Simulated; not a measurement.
# The cost of calculations on CH4S2Se

CH4S2Se (SMILES C[Se]SS) has 8 atoms, and is taken here as neutral and with spin multiplicity 1. A run at the CCSD(T)/def2-SVP level (102 basis functions) took 7.5 s, on 2 threads of an Intel Xeon at 2.7 GHz. Every run below took under a minute.

Neighbour distances include: Se–S 2.21 Å, C–Se 1.96 Å, S–S 2.08 Å, S–H 1.36 Å. Single points, run with an electronic-structure code. Each run used 2 threads of an Intel Xeon at 2.7 GHz.
- PBE0 (def2-TZVPD, 222 functions; also forces): 11 s; energy −3237.89988 hartree, HOMO–LUMO gap 5.24 eV, dipole 1.33 D
- MP2 (def2-TZVPP, 219 functions; 20 frozen orbitals): 6.0 s; energy −3235.95271 hartree, correlation energy −0.80271 hartree
- CCSD(T) (def2-SVP, 102 functions; 20 frozen orbitals): 7.5 s; energy −3235.22623 hartree, correlation energy −0.70576 hartree

No ratio to PBE0/def2-TZVPD is drawn for MP2/def2-TZVPP or CCSD(T)/def2-SVP, since the runs differ in settings.

Another geometry was used too. Neighbour distances include: Se–S 2.17 Å, C–Se 1.97 Å, S–S 2.07 Å, S–H 1.34 Å. Single point, run with an electronic-structure code. Settings: def2-SVP (102 functions); no search from other starts. r²SCAN-D4 took 2.1 s on 2 threads of an Intel Xeon at 2.7 GHz. Result: energy −3237.80294 hartree.

The CCSD(T)/def2-SVP run was launched with `dft run input.yaml --threads 2 --pin off --max-ram 4350MiB --events-out events.jsonl --progress --plain --runs-dir runs`.

Each time is the wall time of a single run on a shared host, where other jobs can slow it. The program was a development build of December 2026, and later builds may differ in speed. Unless noted, its times include a search for a lower state from other starts. Results belong to these settings; their convergence is not shown here.
